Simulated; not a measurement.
# ZrTl2PbS4 at 5 levels of theory: results, times and hardware

The system is a crystal of composition ZrTl2PbS4. A run at the HSE06 level (16 atoms, 2×2×2 k mesh) took 66 s, on one NVIDIA H100 GPU and 2 threads of an AMD EPYC 7R13 (Zen 3). Every run below took under five minutes.

Cell: 16 atoms, space group C2/c, edges of 8.745, 8.745 and 6.774 Å, angles of 106.8°, 106.8° and 56.1°, 25.40 Å³ per atom. Single points with forces, stress and bands on a path, run with an electronic-structure code. Settings: no spin polarisation. Each one ran with one NVIDIA H100 GPU and 2 threads of an AMD EPYC 7R13 (Zen 3).
- PBE (plane waves to 420 eV with PAW; 4×4×4 mesh): 5.1 s; gap 0.88 eV, pressure 1.8 GPa, largest force 0.023 eV/Å
- r²SCAN (plane waves to 500 eV with PAW; 4×4×4 mesh; also fields on a grid): 7.7 s; gap 1.16 eV, pressure 1.0 GPa, largest force 0.025 eV/Å
- HSE06 (plane waves to 420 eV with PAW; 2×2×2 mesh): 66 s; gap 1.42 eV, pressure 0.9 GPa, largest force 0.147 eV/Å
- PBE0 (plane waves to 420 eV with PAW; 2×2×2 mesh; also fields on a grid): 60 s; gap 2.07 eV, pressure 0.9 GPa, largest force 0.153 eV/Å

No ratio to PBE is drawn for r²SCAN, HSE06 or PBE0, since the runs differ in settings.

Starting cell: 16 atoms, space group C2/c, edges of 8.722, 8.722 and 6.763 Å, angles of 106.7°, 106.7° and 56.1°, 25.22 Å³ per atom. Relaxation of cell and atoms, run with an electronic-structure code. Settings: plane waves to 500 eV with PAW; a 4×4×4 k mesh; no spin polarisation. r²SCAN+rVV10 took 18 s on one NVIDIA H100 GPU and 2 threads of an AMD EPYC 7R13 (Zen 3). Result: relaxed volume 25.40 Å³/atom, gap 1.11 eV.

Each time is the wall time of a single run on a host shared with other jobs, which makes it rough. Other jobs may have used the GPU too. The times of the program are those of a development build of December 2026. Gaps are read on the k mesh, which can miss the band edges. The results hold for the settings shown, and need not be converged.
